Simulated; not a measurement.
# C2H7BO at 11 levels of theory: results, times and hardware

C2H7BO (SMILES CBCO) has 11 atoms, and is taken here as neutral and with spin multiplicity 1. A run at the CCSD(T)/def2-TZVPP level (222 basis functions) took 1.7 min, on 2 threads of an Arm Neoverse V2.

Neighbour distances include: C–O 1.41 Å, B–C 1.55 to 1.56 Å, O–H 0.96 Å, C–H 1.09 to 1.10 Å. Single points, run with an electronic-structure code. Each run used 2 threads of an Arm Neoverse V2.

| Method | Basis | Energy (hartree) | Correlation energy (hartree) | HOMO–LUMO gap (eV) | Dipole (D) | Wall time | Notes |
| --- | --- | --- | --- | --- | --- | --- | --- |
| BLYP-D4 | def2-TZVPP (222 functions) | −180.48779 | – | 4.17 | – | 2.4 s |  |
| revPBE-D4 | def2-TZVPP (222 functions) | −180.51391 | – | 4.18 | – | 2.4 s |  |
| B97M-V | def2-TZVPP (222 functions) | −180.54173 | – | 4.97 | – | 9.5 s |  |
| r²SCAN-D4 | def2-TZVPP (222 functions) | −180.44524 | – | 4.87 | 1.85 | 5.5 s | also forces |
| BHLYP-D4 | def2-TZVPP (222 functions) | −180.45762 | – | 9.47 | – | 3.2 s |  |
| HSE06-D4 | def2-TZVPP (222 functions) | −180.32800 | – | 6.01 | – | 3.4 s |  |
| PBE0-D4 | def2-TZVPP (222 functions) | −180.33895 | – | 6.81 | – | 3.1 s |  |
| PBE-QIDH | def2-TZVPP (222 functions) | −180.30844 | – | – | – | 6.0 s | 4 frozen orbitals |
| MP2 | def2-QZVPP (438 functions) | −180.16528 | −0.74224 | – | – | 28 s | 4 frozen orbitals |
| RPA@PBE | def2-TZVPP (222 functions) | −180.53493 | −1.16017 | – | – | 6.0 s | 4 frozen orbitals |
| CCSD(T) | def2-TZVPP (222 functions) | −180.17464 | −0.76046 | – | – | 1.7 min | 4 frozen orbitals |

On like hardware and at like settings, PBE-QIDH/def2-TZVPP took about 2.5 times as long as BLYP-D4/def2-TZVPP, RPA@PBE/def2-TZVPP about 2.5 times and CCSD(T)/def2-TZVPP about 43 times. No ratio to BLYP-D4/def2-TZVPP is drawn for r²SCAN-D4/def2-TZVPP or MP2/def2-QZVPP, since the runs differ in settings.

The CCSD(T)/def2-TZVPP run was launched with `dft run in.yaml --threads 2 --pin off --events-out ev --progress --plain --max-ram 4352MiB`.

Times are wall-clock times, each measured once on a host shared with other jobs, which makes it rough. The times of the program are those of a development build of December 2026. Unless noted, its times include a search for a lower state from other starts. The results hold for the settings shown, and need not be converged.
